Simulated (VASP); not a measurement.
# The cost of calculations on LuSc

The system is a crystal of composition LuSc. A run at the r²SCAN level (2 atoms, 14×14×10 k mesh) needed 16 min in VASP, with 1 MPI rank on an AMD EPYC (Zen 5).

Cell: 2 atoms, space group P4/mmm, edges of 3.370, 3.370 and 4.714 Å, angles of 90°, 26.77 Å³ per atom. Single points with forces and stress, computed with VASP 6.6.1. Settings: a 14×14×10 k mesh; no spin polarisation.

| Method | Basis | Gap (eV) | Pressure (GPa) | Wall time | Hardware | Notes |
| --- | --- | --- | --- | --- | --- | --- |
| PBE | PAW (Lu, Sc_sv), 600 eV | none | 0.1 | 2.5 min | 1 MPI rank, Intel Xeon (Emerald Rapids) |  |
| r²SCAN | PAW (Lu, Sc_sv), 660 eV | none | 0.8 | 16 min | 1 MPI rank, AMD EPYC (Zen 5) | also fields on a grid |

No cost ratio is given, since the runs differ in hardware and settings. The time of r²SCAN includes a first step with PBE, which took 3.8 min.

Each step of the r²SCAN run was launched with `mpirun -np 1 vasp_std > vasp.out`.

Each time is the wall time of a single run on a host shared with other jobs, which makes it rough. The results hold for the settings shown, and need not be converged.
